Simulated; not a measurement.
# How long does CCSD(T) take for BSiHSF2?

BSiHSF2 (SMILES FB1S[SiH]1F) has 6 atoms, and is taken here as neutral and with spin multiplicity 1. A run at the CCSD(T)/def2-TZVPP level (191 basis functions) took 70 s, on 2 threads of an Arm Neoverse V2. Every run below took under five minutes.

Neighbour distances include: Si–S 2.16 Å, Si–F 1.59 Å, B–S 1.79 Å, B–Si 1.92 Å. Single points, run with an electronic-structure code. Each one ran with 2 threads of an Arm Neoverse V2.

| Method | Basis | Energy (hartree) | Correlation energy (hartree) | HOMO–LUMO gap (eV) | Dipole (D) | Wall time | Notes |
| --- | --- | --- | --- | --- | --- | --- | --- |
| LDA | def2-TZVPP (191 functions) | −909.02104 | – | 3.67 | – | 1.1 s |  |
| BLYP-D4 | def2-TZVPP (191 functions) | −913.06587 | – | 3.83 | – | 2.2 s |  |
| B97M-V | def2-TZVPP (191 functions) | −912.84994 | – | 4.26 | – | 9.5 s |  |
| r²SCAN-D4 | def2-TZVPP (191 functions) | −912.93469 | – | 4.21 | 1.08 | 6.0 s | also forces |
| HSE06-D4 | def2-TZVPP (191 functions) | −912.57774 | – | 5.06 | – | 3.3 s |  |
| PBE0-D4 | def2-TZVPP (191 functions) | −912.60125 | – | 5.84 | – | 2.9 s |  |
| r²SCAN0-D4 | def2-TZVPP (191 functions) | −912.89636 | – | 6.10 | – | 6.0 s |  |
| B2PLYP | def2-TZVPP (191 functions) | −912.70734 | – | – | – | 5.5 s | 13 frozen orbitals |
| MP2 | def2-QZVPP (341 functions) | −911.84519 | −0.95105 | – | – | 16 s | 13 frozen orbitals |
| RPA@PBE | def2-TZVPP (191 functions) | −912.16833 | −1.37086 | – | – | 4.4 s | 13 frozen orbitals |
| CCSD(T) | def2-TZVPP (191 functions) | −911.79493 | −0.93093 | – | – | 70 s | 13 frozen orbitals |

On like hardware and at like settings, B2PLYP/def2-TZVPP took about 4.8 times as long as LDA/def2-TZVPP, RPA@PBE/def2-TZVPP about 3.8 times and CCSD(T)/def2-TZVPP about 61 times. No ratio to LDA/def2-TZVPP is drawn for r²SCAN-D4/def2-TZVPP or MP2/def2-QZVPP, since the runs differ in settings.

The CCSD(T)/def2-TZVPP run was launched with `dft run in.yaml --threads 2 --pin off --events-out ev --progress --plain --max-ram 4352MiB`.

Times are wall-clock times, each measured once on a shared host, where other jobs can slow it. The times of the program are those of a development build of December 2026. Unless noted, its times include a search for a lower state from other starts. Results belong to these settings; their convergence is not shown here.
